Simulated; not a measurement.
# CH6GeOSn: results and run times by method

CH6GeOSn has 10 atoms, and is taken here as neutral and with spin multiplicity 1. A run at the r²SCAN-D4/def2-SVP level (116 basis functions) finished in 2.9 s, on 2 threads of an Arm Neoverse V1.

Neighbour distances include: Sn–O 2.56 Å, Sn–C 2.27 Å, Ge–O 1.80 Å, Sn–H 1.82 Å. Single points, computed with an electronic-structure code. Hardware for each run: 2 threads of an Arm Neoverse V1.

| Method | Basis | Energy (hartree) | Wall time | Notes |
| --- | --- | --- | --- | --- |
| r²SCAN-D4 | def2-SVP (116 functions) | −2407.86609 | 2.9 s | no search from other starts; core potential |
| HF | STO-3G (61 functions) | −8129.70406 | 0.70 s |  |

No ratio is drawn from the two times, since the runs differ in settings.

The r²SCAN-D4/def2-SVP run was launched with `dft run input.yaml --threads 2 --pin off --max-ram 4350MiB --events-out events.jsonl --progress --plain --runs-dir runs`.

Each time is the wall time of a single run on a host shared with other jobs, which makes it rough. The program was a development build of December 2026, and later builds may differ in speed. Unless noted, its times include a search for a lower state from other starts. The results hold for the settings shown, and need not be converged.
